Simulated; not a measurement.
# C6H3BrF2: results and run times by method

C6H3BrF2 (SMILES FC12C=C(Br)C3C1C32F) has 12 atoms, and is taken here as neutral and with spin multiplicity 1. A run at the r²SCAN-D4/def2-SVP level (159 basis functions) finished in 2.5 s, on 4 threads of an Arm Neoverse V2. Every run below took under ten seconds.

Neighbour distances: C–Br 1.86 Å, C–F 1.33 to 1.34 Å, C–C 1.34 to 1.53 Å, C–H 1.07 to 1.08 Å. Single points, computed with an electronic-structure code. Hardware for each run: 4 threads of an Arm Neoverse V2.
- r²SCAN-D4 (def2-SVP, 159 functions; no search from other starts): 2.5 s; energy −3003.28879 hartree
- HF (STO-3G, 61 functions): 0.30 s; energy −2966.78603 hartree

No ratio is drawn from the two times, since the runs differ in settings.

The r²SCAN-D4/def2-SVP run was launched with `dft run input.yaml --threads 4 --pin off --max-ram 7830MiB --events-out events.jsonl --progress --plain --runs-dir runs`.

Times are wall-clock times, each measured once on a shared host, where other jobs can slow it. The times of the program are those of a development build of December 2026. Unless noted, its times include a search for a lower state from other starts. Results belong to these settings; their convergence is not shown here.
